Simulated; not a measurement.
How long does PBE0 take for C33H36?

C33H36 has 69 atoms, and is taken here as neutral and with spin multiplicity 1. A run at the PBE0-D4/def2-SVP level (642 basis functions) finished in 4.7 s, on one NVIDIA H100 GPU and 2 threads of an AMD EPYC 7R13 (Zen 3), building on an earlier run.

Neighbour distances: C–C 1.53 to 1.59 Å, C–H 1.11 Å. Single points, computed with an electronic-structure code. Settings: def2-SVP (642 functions); no search from other starts; density fitting; started from an earlier run. Each run used one NVIDIA H100 GPU and 2 threads of an AMD EPYC 7R13 (Zen 3).

Method     Energy (hartree)  HOMO–LUMO gap (eV)  Dipole (D)  Wall time  Notes
PBE-D4     −1276.85544       5.42                0.11        8.5 s      also forces
r²SCAN-D4  −1277.70996       6.05                0.11        13 s       also forces
PBE0-D4    −1277.07253       7.46                –           4.7 s

No ratio to PBE-D4 is drawn for r²SCAN-D4 or PBE0-D4, because of different settings or a start from an earlier run.

The PBE0-D4 run was launched with:
    dft run in.yaml --threads 2 --pin off --events-out ev --progress --plain --max-ram 20480MiB --backend cuda --devices 0, --max-vram 18GiB

Times are wall-clock times, each measured once on a host shared with other jobs, which makes it rough. Other jobs may have used the GPU too. The program was a development build of December 2026, and later builds may differ in speed. Results belong to these settings; their convergence is not shown here.
